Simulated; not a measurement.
# C11H10ClFeOP at 7 levels of theory: results, times and hardware

C11H10ClFeOP has 25 atoms, and is taken here as neutral and with spin multiplicity 1. A run at the RPA@PBE/def2-SVP level (285 basis functions) needed 26 s, on 6 threads of an Intel Xeon at 2.5 GHz, building on an earlier run.

Neighbour distances include: Fe–Cl 2.30 Å, Fe–P 2.15 Å, Fe–C 1.74 to 2.12 Å, C–P 1.74 Å. Single points, computed with an electronic-structure code. Settings: no search from other starts. Each one ran with 6 threads of an Intel Xeon at 2.5 GHz.

| Method | Basis | Energy (hartree) | Correlation energy (hartree) | HOMO–LUMO gap (eV) | Dipole (D) | Wall time | Notes |
| --- | --- | --- | --- | --- | --- | --- | --- |
| PBE-D4 | def2-SVP (285 functions) | −2563.86363 | – | 2.04 | – | 10 s | started from an earlier run |
| r²SCAN-D4 | def2-TZVP (551 functions) | −2565.66304 | – | 2.54 | 4.97 | 49 s | started from an earlier run; also forces |
| HF | 6-31G (181 functions) | −2559.29714 | – | 10.15 | – | 11 s |  |
| B3LYP-D4 | 6-31G (181 functions) | −2565.47370 | – | 4.06 | – | 12 s |  |
| PBE0-D4 | def2-SVP (285 functions) | −2563.91073 | – | 4.49 | – | 22 s | started from an earlier run |
| MP2 | def2-SVP (285 functions) | −2561.33631 | −2.36925 | – | – | 37 s | 27 frozen orbitals; started from an earlier run |
| RPA@PBE | def2-SVP (285 functions) | −2562.43500 | −3.73429 | – | – | 26 s | 27 frozen orbitals; started from an earlier run |

On like hardware and at like settings, B3LYP-D4/6-31G took about 1.1 times as long as HF/6-31G. No ratio to HF/6-31G is drawn for PBE0-D4/def2-SVP, MP2/def2-SVP or RPA@PBE/def2-SVP, since the runs differ in settings.

The RPA@PBE/def2-SVP run was launched with `dft run in.yaml --threads 6 --pin off --events-out ev --progress --plain --max-ram 7833MiB`.

Each time is the wall time of a single run on a host shared with other jobs, which makes it rough. The times of the program are those of a development build of December 2026. The results hold for the settings shown, and need not be converged.
